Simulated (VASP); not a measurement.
# The cost of calculations on Th

The system is a crystal of composition Th. A run at the HSE06 level (1 atom, 6×6×6 k mesh) took 8.4 min in VASP, with 1 MPI rank on an AMD EPYC 9R45 (Zen 5).

Cell: 1 atom, space group Fm-3m, edges of 3.595 Å, angles of 60°, 32.86 Å³ per atom. Single points, run with VASP 6.6.1. Settings: no spin polarisation.
- PBE (plane waves to 500 eV with PAW (Th); 6×6×6 mesh): 6.6 s with 1 MPI rank on an AMD EPYC 9R45 (Zen 5); no gap, pressure −1.8 GPa
- r²SCAN (plane waves to 800 eV with PAW (Th); 7×7×7 mesh; also fields on a grid): 55 s with 1 MPI rank on an Intel Xeon Platinum 8259CL (Cascade Lake); no gap, pressure −3.0 GPa
- HSE06 (plane waves to 400 eV with PAW (Th); 6×6×6 mesh): 8.4 min with 1 MPI rank on an AMD EPYC 9R45 (Zen 5); no gap, pressure −0.9 GPa
- PBE0 (plane waves to 400 eV with PAW (Th); 6×6×6 mesh): 15 min with 1 MPI rank on an Intel Xeon Platinum 8375C (Ice Lake); no gap, pressure −1.7 GPa

No ratio to PBE is drawn for r²SCAN, HSE06 or PBE0, since the runs differ in hardware or settings. The times of r²SCAN, HSE06 and PBE0 include a first step with PBE, which took 14 s, 4.3 s and 7.9 s.

The starting cell is the same as above. Relaxations of cell and atoms, run with VASP 6.6.1. Settings: an 11×11×11 k mesh; no spin polarisation.
- PBE (plane waves to 500 eV with PAW (Th)): 34 s with 1 MPI rank on an Intel Xeon; relaxed volume 32.28 Å³/atom, no gap
- r²SCAN (plane waves to 800 eV with PAW (Th)): 7.8 min with 1 MPI rank on an AMD EPYC (Zen 5); relaxed volume 32.15 Å³/atom, no gap

No ratio is drawn from the two times, since the runs differ in hardware and settings. The time of r²SCAN includes a first step with PBE, which took 33 s.

Each step of the HSE06 run was launched with `mpirun -np 1 vasp_std > vasp.out`.

Each time is the wall time of a single run on a shared host, where other jobs can slow it. The results hold for the settings shown, and need not be converged.
